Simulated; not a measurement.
# Ga12NO17 at 3 levels of theory: results, times and hardware

The system is a supercell of composition Ga12NO17 with a charge of +1 per cell. A run at the HSE06 level (30 atoms, 1×1×1 shifted k mesh) needed 85 s, on 8 threads of an AMD EPYC 7R43 (Zen 3), building on an earlier run. Every run below took under five minutes.

Cell: 30 atoms, edges of 9.250, 5.877 and 6.416 Å, angles of 103.3°, 103.9° and 90°, 10.96 Å³ per atom. Single points with forces, computed with an electronic-structure code. Settings: a 1×1×1 shifted k mesh; spin-polarised; total moment held. Each one ran with 8 threads of an AMD EPYC 7R43 (Zen 3).

| Method | Basis | Gap (eV) | Largest force (eV/Å) | Net moment (μB) | Wall time | Notes |
| --- | --- | --- | --- | --- | --- | --- |
| PBE | PAW (an earlier set), 550 eV | 0.60 | 0.017 | 2.00 | 8.0 s |  |
| r²SCAN | PAW (an earlier set), 500 eV | 1.01 | 0.438 | 2.00 | 10 s |  |
| HSE06 | PAW (an earlier set), 420 eV | 2.19 | 0.796 | 2.00 | 85 s | started from an earlier run; also populations, field gradients and analysis of states |

No ratio to PBE is drawn for r²SCAN or HSE06, since the runs differ in settings. At one k point in this cell, the results of HSE06 may be off.

The HSE06 run was launched with `dft run input.yaml --threads 8 --pin off --max-ram 19783MiB --backend cpu --events-out ev --progress --plain --runs-dir out`.

Each time is the wall time of a single run on a host shared with other jobs, which makes it rough. The times of the program are those of a development build of December 2026. With spin, its times can include a search for a lower state. Gaps lie between the cell's highest filled and lowest empty level on the k mesh. The 1×1×1 mesh is coarse, and a denser one would cost more. The results hold for the settings shown, and need not be converged.
